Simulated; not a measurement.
# Be3Se2S at 2 levels of theory: results, times and hardware

The system is a crystal of composition Be3Se2S. A run at the r²SCAN level (6 atoms, 8×8×8 k mesh) needed 25 s, on 1 thread of an Intel Xeon 6975P-C (Granite Rapids). Every run below took under a minute.

Cell: 6 atoms, space group Imm2, edges of 6.218 Å, angles of 146.4°, 60° and 131.8°, 16.35 Å³ per atom. Single points, run with an electronic-structure code. Settings: an 8×8×8 k mesh; no spin polarisation. Each run used 1 thread of an Intel Xeon 6975P-C (Granite Rapids).
- PBE (plane waves to 420 eV with PAW; started from an earlier run; also analysis of states): 13 s; gap 2.68 eV
- r²SCAN (plane waves to 500 eV with PAW; also forces and stress): 25 s; gap 3.14 eV, pressure −0.6 GPa, largest force 0.037 eV/Å

No cost ratio is given, since the runs differ in settings.

The r²SCAN run was launched with `dft run input.yaml --threads 1 --pin off --max-ram 2560MiB --backend cpu --events-out ev --progress --plain --runs-dir out`.

Each time is the wall time of a single run on a shared host, where other jobs can slow it. The program was a development build of December 2026, and later builds may differ in speed. Gaps are read on the k mesh, which can miss the band edges. Results belong to these settings; their convergence is not shown here.
